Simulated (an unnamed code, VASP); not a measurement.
# SnBiO2 at 2 levels of theory: results, times and hardware

The system is a periodic cell of composition SnBiO2. A run at the r²SCAN level (8 atoms, 6×10×4 k mesh) took 40 s in the unnamed code, on 1 thread of an Intel Xeon 6975P-C (Granite Rapids).

Starting cell: 8 atoms, space group P1, edges of 3.415, 5.213 and 8.495 Å, angles of 90.9°, 91.3° and 88.7°, 18.89 Å³ per atom. Relaxation of cell and atoms, computed with VASP 6.6.1. Settings: plane waves to 600 eV with PAW (Bi_d, O, Sn_d); a 6×4×4 k mesh; no spin polarisation; PBE. Result: relaxed volume 19.23 Å³/atom, no gap.

Another cell: 8 atoms, space group P2_1/m, edges of 5.285, 3.411 and 8.599 Å, angles of 90°, 90.8° and 90°, 19.37 Å³ per atom. Single point with forces and stress, run with the unnamed code. Settings: plane waves to 500 eV with PAW; a 6×10×4 k mesh; no spin polarisation. r²SCAN took 40 s on 1 thread of an Intel Xeon 6975P-C (Granite Rapids). Result: no gap, pressure −3.5 GPa, largest force 0.521 eV/Å.

The forces show that the atoms are well away from equilibrium.

The r²SCAN run was launched with `dft run input.yaml --threads 1 --pin off --max-ram 2560MiB --backend cpu --events-out ev --progress --plain --runs-dir out`.

Times are wall-clock times, each measured once on a shared host, where other jobs can slow it. The times of the unnamed code are those of a development build of December 2026. The results hold for the settings shown, and need not be converged.
